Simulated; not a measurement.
The cost of calculations on In2Se3

In2Se3 has 5 atoms, and is taken here with a charge of −1 and with spin multiplicity 2. A run at the RPA@PBE/def2-TZVPD level (283 basis functions) finished in 31 s, on 4 threads of an Arm Neoverse V2, building on an earlier run. Every run below took under a minute.

Neighbour distances: In–In 2.94 Å, In–Se 2.42 to 2.65 Å. Single points, computed with an electronic-structure code. Settings: def2-TZVPD (283 functions); unrestricted; no search from other starts; core potential; started from an earlier run. Each one ran with 4 threads of an Arm Neoverse V2.

Method     Energy (hartree)  Correlation energy (hartree)  Wall time  Notes
PBE-D4     −7584.13563       –                             15 s       also forces
revPBE-D4  −7584.71303       –                             14 s
r²SCAN-D4  −7585.30995       –                             29 s
HF         −7578.19329       –                             26 s
PBE0-D4    −7584.34994       –                             26 s
PBE-QIDH   −7582.97698       –                             41 s       35 frozen orbitals
MP2        −7579.54756       −1.35427                      35 s       35 frozen orbitals
RPA@PBE    −7580.03278       −1.94710                      31 s       35 frozen orbitals

No ratio to PBE-D4 is drawn for the higher levels, since the runs differ in settings.

The RPA@PBE run was launched with:
    dft run in.yaml --threads 4 --pin off --events-out ev --progress --plain --max-ram 4787MiB

Each time is the wall time of a single run on a host shared with other jobs, which makes it rough. The program was a development build of December 2026, and later builds may differ in speed. The results hold for the settings shown, and need not be converged.
